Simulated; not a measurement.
# The cost of calculations on C2H7NSi2

C2H7NSi2 (SMILES N=C=C[SiH2][SiH3]) has 12 atoms, and is taken here as neutral and with spin multiplicity 3, which need not be its ground state. A run at the B3LYP5/STO-3G level (40 basis functions) finished in 0.60 s, on 4 threads of an Intel Xeon 6975P-C (Granite Rapids). Every run below took under ten seconds.

Neighbour distances include: Si–Si 2.34 Å, Si–C 1.85 Å, C–N 1.21 Å, C–C 1.31 Å. Single point, run with an electronic-structure code. Settings: 6-31G* (92 functions); unrestricted. LDA took 2.0 s on 4 threads of an Intel Xeon 6975P-C (Granite Rapids). Result: energy −710.37571 hartree.

Another geometry was used too. Neighbour distances include: Si–Si 2.38 Å, Si–C 1.91 Å, C–N 1.62 Å, C–C 1.12 Å. The geometry need not be a minimum. Single point, run with an electronic-structure code. Settings: STO-3G (40 functions); restricted open-shell; scalar-relativistic. B3LYP5 took 0.60 s on 4 threads of an Intel Xeon 6975P-C (Granite Rapids). Result: energy −705.91261 hartree.

The B3LYP5/STO-3G run was launched with `dft run in.yaml --threads 4 --pin off --events-out ev --progress --plain --max-ram 10444MiB`.

Each time is the wall time of a single run on a shared host, where other jobs can slow it. The times of the program are those of a development build of December 2026. Unless noted, its times include a search for a lower state from other starts. Results belong to these settings; their convergence is not shown here.
